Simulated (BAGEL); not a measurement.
# The cost of calculations on BSiH6O

BSiH6O (SMILES [BH3-]O[SiH3]) has 9 atoms, and is taken here with a charge of −1 and with spin multiplicity 1. A run at the B3LYP/def2-SVPD level (115 basis functions) needed 17 s in BAGEL, on 1 thread of an Intel Xeon Platinum 8259CL (Cascade Lake).

Neighbour distances: Si–O 1.55 Å, B–O 1.50 Å, Si–H 1.48 to 1.49 Å, B–H 1.22 Å. Single points, computed with BAGEL 1.2.2. Settings: def2-SVPD (115 functions); density fitting with qzvpp-jkfit. Each one ran with 1 thread of an Intel Xeon Platinum 8259CL (Cascade Lake).

| Method | Energy (hartree) | HOMO–LUMO gap (eV) | Wall time |
| --- | --- | --- | --- |
| HF | −391.86177 | 11.05 | 1.9 s |
| B3LYP | −393.12107 | 5.74 | 17 s |
| PBE0 | −392.83692 | 6.15 | 14 s |

No ratio to HF is drawn for B3LYP or PBE0, because of a very short run.

The B3LYP run was launched with `BAGEL_NUM_THREADS=1 BAGEL job.json > job.out`.

Each time is the wall time of a single run on a shared host, where other jobs can slow it. The results hold for the settings shown, and need not be converged.
